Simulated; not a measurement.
The cost of calculations on LaNiSn

The system is a crystal of composition LaNiSn. A relaxation of cell and atoms at the r²SCAN level (12 atoms, 4×8×4 k mesh) needed 2.7 min, on 8 threads of an Arm Neoverse V2. Every run below took under five minutes.

Starting cell: 12 atoms, space group Pnma, edges of 7.879, 4.757 and 7.243 Å, angles of 90°, 22.62 Å³ per atom. Relaxations of cell and atoms, run with an electronic-structure code. Settings: a 4×8×4 k mesh; no spin polarisation.

Method  Basis        Relaxed volume (Å³/atom)  Gap (eV)  Wall time  Hardware
PBE     PAW, 420 eV  22.78                     none      82 s       8 threads, Arm Neoverse V2
PBEsol  PAW, 420 eV  21.52                     none      2.3 min    8 threads, Arm Neoverse V1
r²SCAN  PAW, 500 eV  22.42                     none      2.7 min    8 threads, Arm Neoverse V2

No ratio to PBE is drawn for r²SCAN, since the runs differ in settings.

The r²SCAN run was launched with:
    dft run input.yaml --threads 8 --pin off --max-ram 14336MiB --backend cpu --events-out ev --progress --plain --runs-dir out

Each time is the wall time of a single run on a shared host, where other jobs can slow it. The times of the program are those of a development build of December 2026. The results hold for the settings shown, and need not be converged.
